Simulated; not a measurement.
# Zn36HO36Cl: results and run times by method

The system is a slab of composition Zn36HO36Cl. A run at the HSE06-D3(BJ) level (74 atoms, 1×1×1 k mesh) took 3.3 min, on 8 threads of an Intel Xeon Platinum 8259CL (Cascade Lake). Every run below took under five minutes.

Cell: 74 atoms, edges of 9.750, 10.414 and 22.067 Å, angles of 90°. Single points, computed with an electronic-structure code. Settings: a 1×1×1 k mesh; no spin polarisation.

| Method | Basis | Gap (eV) | Largest force (eV/Å) | Wall time | Hardware | Notes |
| --- | --- | --- | --- | --- | --- | --- |
| PBE | PAW, 420 eV | 0.73 | 1.550 | 3.4 s | 1 × NVIDIA H100 + 4 threads, AMD EPYC 7R13 (Zen 3) | also forces |
| PBEsol | PAW, 420 eV | 0.70 | 1.857 | 3.4 s | 1 × NVIDIA H100 + 4 threads, AMD EPYC 7R13 (Zen 3) | also forces |
| r²SCAN | PAW, 500 eV | 1.09 | 1.878 | 5.5 s | 1 × NVIDIA H100 + 4 threads, AMD EPYC 7R13 (Zen 3) | also forces |
| HSE06-D3(BJ) | PAW, 420 eV | 2.26 | – | 3.3 min | 8 threads, Intel Xeon Platinum 8259CL (Cascade Lake) |  |
| HSE06-D3(BJ) | PAW, 420 eV | 2.26 | – | 11 s | 1 × NVIDIA H100 + 4 threads, AMD EPYC 7R13 (Zen 3) |  |

No ratio to PBE is drawn for r²SCAN, HSE06-D3(BJ) (CPU) or HSE06-D3(BJ) (GPU), since the runs differ in hardware or settings. From PBE to HSE06-D3(BJ) (CPU) the gap goes from 0.73 to 2.26 eV. The forces show that the atoms are well away from equilibrium.

The HSE06-D3(BJ) (CPU) run was launched with `dft run input.yaml --threads 8 --pin off --max-ram 15360MiB --backend cpu --events-out ev --progress --plain --runs-dir out`.

Times are wall-clock times, each measured once on a shared host, where other jobs can slow it. Other jobs may have used the GPU too. The program was a development build of December 2026, and later builds may differ in speed. Gaps lie between the cell's highest filled and lowest empty level on the k mesh. Results belong to these settings; their convergence is not shown here.
